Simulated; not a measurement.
# How long does ωB97X take for C2H12Al2N2?

C2H12Al2N2 has 18 atoms, and is taken here as neutral and with spin multiplicity 3, which need not be its ground state. A run at the ωB97X/def2-SVPD level (224 basis functions) took 5.9 min, on 8 threads of an Intel Xeon at 2.5 GHz.

Neighbour distances include: Al–Al 2.82 Å, Al–N 1.96 Å, Al–C 1.96 Å, Al–H 1.60 Å. Single points, computed with an electronic-structure code. Each one ran with 8 threads of an Intel Xeon at 2.5 GHz.
- LDA (x2c-TZVPPall, 376 functions; unrestricted; density fitting): 3.4 min; energy −674.97901 hartree
- ωB97X (def2-SVPD, 224 functions; restricted open-shell; also forces): 5.9 min; energy −677.35038 hartree, dipole 1.99 D

No ratio is drawn from the two times, since the runs differ in settings.

The ωB97X/def2-SVPD run was launched with `dft run in.yaml --threads 8 --pin off --events-out ev --progress --plain --max-ram 20889MiB`.

Each time is the wall time of a single run on a host shared with other jobs, which makes it rough. The times of the program are those of a development build of December 2026. Unless noted, its times include a search for a lower state from other starts. Results belong to these settings; their convergence is not shown here.
